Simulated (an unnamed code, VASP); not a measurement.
# How long does r²SCAN take for TiAu?

The system is a crystal of composition TiAu. A run at the r²SCAN level (2 atoms, 6×6×5 k mesh) took 94 s in VASP, with 1 MPI rank on an AMD EPYC 7R43 (Zen 3).

Cell: 2 atoms, space group P4/mmm, edges of 2.909, 2.909 and 4.087 Å, angles of 90°, 17.30 Å³ per atom. Single points with forces and stress, run with VASP 6.6.1. Settings: plane waves to 520 eV with PAW (Au, Ti_sv); a 6×6×5 k mesh; no spin polarisation. Hardware for each run: 1 MPI rank on an AMD EPYC 7R43 (Zen 3).

| Method | Gap (eV) | Pressure (GPa) | Wall time |
| --- | --- | --- | --- |
| PBEsol | none | −8.5 | 38 s |
| r²SCAN | none | −4.8 | 94 s |

No cost ratio is given, since the runs differ in settings. The time of r²SCAN includes a first step with PBE, which took 19 s.

Starting cell: 2 atoms, space group P4/mmm, edges of 2.770, 2.770 and 3.767 Å, angles of 90°, 14.45 Å³ per atom. Relaxation of cell and atoms, computed with the unnamed code. Further output: fields on a grid. Settings: plane waves to 500 eV with PAW; a 15×15×11 k mesh; no spin polarisation. r²SCAN result: relaxed volume 16.65 Å³/atom, no gap.

Each step of the r²SCAN (VASP) run was launched with `mpirun -np 1 vasp_std > vasp.out`.

Times are wall-clock times, each measured once on a shared host, where other jobs can slow it. The results hold for the settings shown, and need not be converged.
